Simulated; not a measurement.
# C4H12F4S2Si: results and run times by method

C4H12F4S2Si has 23 atoms, and is taken here as neutral and with spin multiplicity 1. A run at the MP2/def2-SVP level (226 basis functions) took 6.0 s, on 4 threads of an Arm Neoverse V2, building on an earlier run. Every run below took under a minute.

Neighbour distances: Si–S 2.54 Å, Si–F 1.66 to 1.67 Å, C–S 1.82 Å, C–H 1.10 to 1.11 Å. Single points, run with an electronic-structure code. Settings: no search from other starts. Hardware for each run: 4 threads of an Arm Neoverse V2.

| Method | Basis | Energy (hartree) | Correlation energy (hartree) | HOMO–LUMO gap (eV) | Dipole (D) | Wall time | Notes |
| --- | --- | --- | --- | --- | --- | --- | --- |
| LDA | def2-TZVP (431 functions) | −1637.50702 | – | 5.23 | – | 4.5 s | started from an earlier run |
| PBE-D4 | def2-TZVP (431 functions) | −1644.36733 | – | 5.34 | 3.82 | 9.0 s | started from an earlier run; also forces |
| r²SCAN-D4 | def2-TZVP (431 functions) | −1645.11581 | – | 5.88 | – | 15 s | started from an earlier run |
| HF | STO-3G (79 functions) | −1620.76841 | – | 17.77 | – | 0.50 s |  |
| PBE0-D4 | def2-TZVP (431 functions) | −1644.48267 | – | 7.56 | – | 18 s | started from an earlier run |
| B2PLYP | def2-TZVP (431 functions) | −1644.69139 | – | – | – | 30 s | 23 frozen orbitals; started from an earlier run |
| MP2 | def2-SVP (226 functions) | −1641.36398 | −1.71155 | – | – | 6.0 s | 23 frozen orbitals; started from an earlier run |

No ratio to PBE-D4/def2-TZVP is drawn for the higher levels, since the runs differ in settings.

The MP2/def2-SVP run was launched with `dft run in.yaml --threads 4 --pin off --events-out ev --progress --plain --max-ram 6963MiB`.

Times are wall-clock times, each measured once on a host shared with other jobs, which makes it rough. The times of the program are those of a development build of December 2026. The results hold for the settings shown, and need not be converged.
